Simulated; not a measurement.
# C4H12O3STi at 3 levels of theory: results, times and hardware

C4H12O3STi has 21 atoms, and is taken here as neutral and with spin multiplicity 3, which need not be its ground state. A run at the PBE0-D4/def2-TZVP level (371 basis functions) finished in 3.2 min, on 4 threads of an Arm Neoverse V1. Every run below took under five minutes.

Neighbour distances include: Ti–S 2.31 Å, Ti–O 1.77 to 1.78 Å, C–S 1.84 Å, C–O 1.39 Å. Single points, computed with an electronic-structure code. Settings: def2-TZVP (371 functions); unrestricted; no search from other starts. Each run used 4 threads of an Arm Neoverse V1.

| Method | Energy (hartree) | Wall time | Notes |
| --- | --- | --- | --- |
| PBE-D4 | −1632.37569 | 20 s | started from an earlier run |
| r²SCAN-D4 | −1632.94442 | 97 s | started from an earlier run |
| PBE0-D4 | −1632.42897 | 3.2 min |  |

No ratio to PBE-D4 is drawn for r²SCAN-D4 or PBE0-D4, because of different settings or a start from an earlier run.

The PBE0-D4 run was launched with `dft run in.yaml --threads 4 --pin off --events-out ev --progress --plain --max-ram 6963MiB`.

Times are wall-clock times, each measured once on a shared host, where other jobs can slow it. The program was a development build of December 2026, and later builds may differ in speed. Results belong to these settings; their convergence is not shown here.
